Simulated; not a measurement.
# How long does r²SCAN take for SiNHSO?

SiNHSO (SMILES N=[Si]1OS1) has 5 atoms, and is taken here as neutral and with spin multiplicity 1. A run at the r²SCAN-D4/def2-SVP level (69 basis functions) needed 1.8 s, on 1 thread of an Arm Neoverse V1.

Neighbour distances include: Si–S 2.11 Å, S–O 1.84 Å, Si–O 1.61 Å, Si–N 1.61 Å. Single points, computed with an electronic-structure code. Hardware for each run: 1 thread of an Arm Neoverse V1.

| Method | Basis | Energy (hartree) | Wall time | Notes |
| --- | --- | --- | --- | --- |
| r²SCAN-D4 | def2-SVP (69 functions) | −817.77569 | 1.8 s | no search from other starts |
| HF | STO-3G (29 functions) | −806.79235 | 0.16 s |  |

No ratio is drawn from the two times, since the runs differ in settings.

The r²SCAN-D4/def2-SVP run was launched with `dft run input.yaml --threads 1 --pin off --max-ram 2610MiB --events-out events.jsonl --progress --plain --runs-dir runs`.

Times are wall-clock times, each measured once on a shared host, where other jobs can slow it. The times of the program are those of a development build of December 2026. Unless noted, its times include a search for a lower state from other starts. Results belong to these settings; their convergence is not shown here.
